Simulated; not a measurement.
Al3P2 at 3 levels of theory: results, times and hardware

Al3P2 has 5 atoms, and is taken here as neutral and with spin multiplicity 2. A run at the PBE0-D4/def2-TZVP level (185 basis functions) took 10 s, on 4 threads of an Arm Neoverse V1. Every run below took under a minute.

Neighbour distances: P–P 2.10 Å, Al–P 2.41 to 2.70 Å, Al–Al 2.77 Å. Single points, computed with an electronic-structure code. Settings: def2-TZVP (185 functions); unrestricted; no search from other starts. Hardware for each run: 4 threads of an Arm Neoverse V1.

Method     Energy (hartree)  Wall time  Notes
PBE-D4     −1409.34247       4.3 s      started from an earlier run
r²SCAN-D4  −1409.89790       13 s       started from an earlier run
PBE0-D4    −1409.44724       10 s

No ratio to PBE-D4 is drawn for r²SCAN-D4 or PBE0-D4, because of different settings or a start from an earlier run.

The PBE0-D4 run was launched with:
    dft run in.yaml --threads 4 --pin off --events-out ev --progress --plain --max-ram 4787MiB

Times are wall-clock times, each measured once on a host shared with other jobs, which makes it rough. The times of the program are those of a development build of December 2026. Results belong to these settings; their convergence is not shown here.
